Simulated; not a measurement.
# Rb3ScCl6 at 2 levels of theory: results, times and hardware

The system is a crystal of composition Rb3ScCl6. A relaxation of cell and atoms at the r²SCAN+rVV10 level (10 atoms, 4×4×4 k mesh) took 5.7 min, on 4 threads of an Intel Xeon at 2.5 GHz (Skylake/Cascade Lake). Every run below took under ten minutes.

Starting cell: 10 atoms, space group R3, edges of 7.709 Å, angles of 60.2°, 32.57 Å³ per atom. Relaxation of cell and atoms, computed with an electronic-structure code. Settings: plane waves to 500 eV with PAW; a 4×4×4 k mesh; no spin polarisation. r²SCAN+rVV10 took 5.7 min on 4 threads of an Intel Xeon at 2.5 GHz (Skylake/Cascade Lake). Result: relaxed volume 31.92 Å³/atom, gap 4.66 eV.

Starting cell: 10 atoms, space group R3, edges of 8.131 Å, angles of 55.5°, 33.99 Å³ per atom. Relaxation of cell and atoms, computed with an electronic-structure code. Settings: plane waves to 420 eV with PAW; a 4×4×4 k mesh; no spin polarisation. PBEsol took 94 s on 4 threads of an Intel Xeon at 2.5 GHz (Skylake/Cascade Lake). Result: relaxed volume 32.57 Å³/atom, gap 4.22 eV.

The r²SCAN+rVV10 run was launched with `dft run input.yaml --threads 4 --pin off --max-ram 4608MiB --backend cpu --events-out ev --progress --plain --runs-dir out`.

Each time is the wall time of a single run on a shared host, where other jobs can slow it. The program was a development build of December 2026, and later builds may differ in speed. Gaps are read on the k mesh, which can miss the band edges. The results hold for the settings shown, and need not be converged.
